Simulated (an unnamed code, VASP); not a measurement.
# Timings for RbAl: PBE and r²SCAN

The system is a crystal of composition RbAl. A run at the r²SCAN level (2 atoms, 9×9×7 k mesh) needed 2.6 min in VASP, with 1 MPI rank on an Intel Xeon Platinum 8259CL (Cascade Lake).

Starting cell: 2 atoms, space group P4/mmm, edges of 4.154, 4.154 and 3.589 Å, angles of 90°, 30.97 Å³ per atom. Relaxation of cell and atoms, computed with the unnamed code. Settings: plane waves to 420 eV with PAW; a 4×4×6 k mesh; no spin polarisation; PBE. Result: relaxed volume 41.34 Å³/atom, no gap.

Another cell: 2 atoms, space group P4/mmm, edges of 3.644, 3.644 and 5.213 Å, angles of 90°, 34.61 Å³ per atom. Single point with forces, stress and populations, computed with VASP 6.6.1. Settings: plane waves to 520 eV with PAW (Al, Rb_sv); a 9×9×7 k mesh; no spin polarisation. r²SCAN took 2.6 min with 1 MPI rank on an Intel Xeon Platinum 8259CL (Cascade Lake). Result: no gap, pressure 1.4 GPa.

The time of r²SCAN includes a first step with PBE, which took 29 s.

Each step of the r²SCAN run was launched with `mpirun -np 1 vasp_std > vasp.out`.

Times are wall-clock times, each measured once on a host shared with other jobs, which makes it rough. Results belong to these settings; their convergence is not shown here.
